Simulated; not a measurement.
How long does r²SCAN take for C3H8ClSi?

C3H8ClSi (SMILES [CH2]CC[SiH2]Cl) has 13 atoms, and is taken here as neutral and with spin multiplicity 2. A run at the r²SCAN-D4/def2-SVP level (118 basis functions) needed 3.9 s, on 2 threads of an Arm Neoverse V2. Every run below took under ten seconds.

Neighbour distances include: Si–Cl 2.02 Å, Si–C 1.90 Å, C–C 1.47 to 1.55 Å, Si–H 1.46 Å. Single points, run with an electronic-structure code. Settings: unrestricted. Each one ran with 2 threads of an Arm Neoverse V2.

Method     Basis                     Energy (hartree)  Wall time  Notes
r²SCAN-D4  def2-SVP (118 functions)  −868.36121        3.9 s      no search from other starts
HF         STO-3G (41 functions)     −857.08092        0.22 s

No ratio is drawn from the two times, since the runs differ in settings.

The r²SCAN-D4/def2-SVP run was launched with:
    dft run input.yaml --threads 2 --pin off --max-ram 4350MiB --events-out events.jsonl --progress --plain --runs-dir runs

Times are wall-clock times, each measured once on a shared host, where other jobs can slow it. The times of the program are those of a development build of December 2026. Unless noted, its times include a search for a lower state from other starts. The results hold for the settings shown, and need not be converged.
